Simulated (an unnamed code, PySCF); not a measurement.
C4H12N at 4 levels of theory: results, times and hardware

C4H12N (SMILES CC[NH2+]CC) has 17 atoms, and is taken here with a charge of +1 and with spin multiplicity 1. A run at the CCSD(T)/def2-SVP level (130 basis functions) needed 16 s in the unnamed code, on 2 threads of an Intel Xeon Platinum 8488C (Sapphire Rapids).

Neighbour distances: C–N 1.50 Å, C–C 1.51 Å, N–H 1.03 Å, C–H 1.10 Å. Single points, computed with the unnamed code. Each one ran with 2 threads of an Intel Xeon Platinum 8488C (Sapphire Rapids).

Method   Basis                       Energy (hartree)  Correlation energy (hartree)  Wall time  Notes
MP2      def2-TZVPP (323 functions)  −213.69769        −0.91505                      8.7 s      5 frozen orbitals
CCSD(T)  def2-SVP (130 functions)    −213.39302        −0.84473                      16 s       5 frozen orbitals

No cost ratio is given, since the runs differ in settings.

Neighbour distances: C–N 1.50 Å, C–C 1.51 Å, N–H 1.03 Å, C–H 1.10 Å. NMR calculation, run with PySCF 2.14.0 (with in-house routines). Settings: pcSseg-1 (145 functions); density fitting; PBE0. Result: mean C shielding 154.2 ppm, mean H shielding 28.68 ppm, HOMO–LUMO gap 10.45 eV.

Another geometry was used too. Neighbour distances: C–N 1.49 Å, C–C 1.52 Å, N–H 1.03 Å, C–H 1.09 Å. Single point, run with the unnamed code. Settings: def2-SVP (130 functions); no search from other starts. r²SCAN-D4 took 2.4 s on 2 threads of an Intel Xeon Platinum 8488C (Sapphire Rapids). Result: energy −213.87381 hartree.

The CCSD(T)/def2-SVP run was launched with:
    dft run input.yaml --threads 2 --pin off --max-ram 4350MiB --events-out events.jsonl --progress --plain --runs-dir runs

Each time is the wall time of a single run on a shared host, where other jobs can slow it. The times of the unnamed code are those of a development build of December 2026. Unless noted, its times include a search for a lower state from other starts. Results belong to these settings; their convergence is not shown here.
